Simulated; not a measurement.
# How long does CCSD(T) take for Mg3H3?

Mg3H3 has 6 atoms, and is taken here with a charge of −1 and with spin multiplicity 1. A run at the CCSD(T)/def2-TZVPD level (132 basis functions) needed 17 s, on 4 threads of an Arm Neoverse V2, building on an earlier run. Every run below took under a minute.

Neighbour distances: Mg–Mg 2.80 to 3.01 Å, Mg–H 1.72 to 1.91 Å. Single points, run with an electronic-structure code. Settings: def2-TZVPD (132 functions). Each run used 4 threads of an Arm Neoverse V2.
- PBE-D4 (no search from other starts; started from an earlier run): 0.85 s; energy −601.66030 hartree, HOMO–LUMO gap 0.69 eV
- r²SCAN-D4 (no search from other starts; started from an earlier run): 1.8 s; energy −601.94283 hartree, HOMO–LUMO gap 0.82 eV
- PBE0-D4: 1.0 s; energy −601.71568 hartree, HOMO–LUMO gap 1.71 eV
- CCSD(T) (3 frozen orbitals; no search from other starts; started from an earlier run): 17 s; energy −601.23510 hartree, correlation energy −0.69991 hartree

No ratio to PBE-D4 is drawn for r²SCAN-D4, PBE0-D4 or CCSD(T), because of different settings or a start from an earlier run. The highest filled level lies above zero in at least one run, where the extra charge is then held only by the finite basis.

The CCSD(T) run was launched with `dft run in.yaml --threads 4 --pin off --events-out ev --progress --plain --max-ram 3916MiB`.

Times are wall-clock times, each measured once on a shared host, where other jobs can slow it. The program was a development build of December 2026, and later builds may differ in speed. Unless noted, its times include a search for a lower state from other starts. The results hold for the settings shown, and need not be converged.
